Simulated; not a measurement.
# The cost of calculations on C2H5AlSi

C2H5AlSi (SMILES C=[Si]1[CH2][AlH]1) has 9 atoms, and is taken here as neutral and with spin multiplicity 1. A run at the CCSD(T)/def2-TZVPP level (216 basis functions) finished in 63 s, on 2 threads of an Arm Neoverse V2. Every run below took under five minutes.

Neighbour distances include: Al–Si 2.30 Å, Si–C 1.71 to 1.91 Å, Al–C 1.97 Å, Al–H 1.58 Å. Single points, run with an electronic-structure code. Settings: def2-TZVPP (216 functions). Each run used 2 threads of an Arm Neoverse V2.
- PBE-D4: 2.5 s; energy −610.70014 hartree
- r²SCAN-D4: 5.5 s; energy −610.98434 hartree
- B3LYP-D4: 3.1 s; energy −611.14298 hartree
- PBE0-D4: 3.4 s; energy −610.75512 hartree, HOMO–LUMO gap 3.76 eV
- ωB97M-V: 11 s; energy −611.00039 hartree
- CCSD(T) (12 frozen orbitals): 63 s; energy −610.02074 hartree, correlation energy −0.59682 hartree

At the same numerical settings on the same kind of machine, r²SCAN-D4 took about 2.2 times as long as PBE-D4, ωB97M-V about 4.5 times and CCSD(T) about 25 times.

The CCSD(T) run was launched with `dft run in.yaml --threads 2 --pin off --events-out ev --progress --plain --max-ram 4352MiB`.

Times are wall-clock times, each measured once on a host shared with other jobs, which makes it rough. The program was a development build of December 2026, and later builds may differ in speed. Unless noted, its times include a search for a lower state from other starts. Results belong to these settings; their convergence is not shown here.
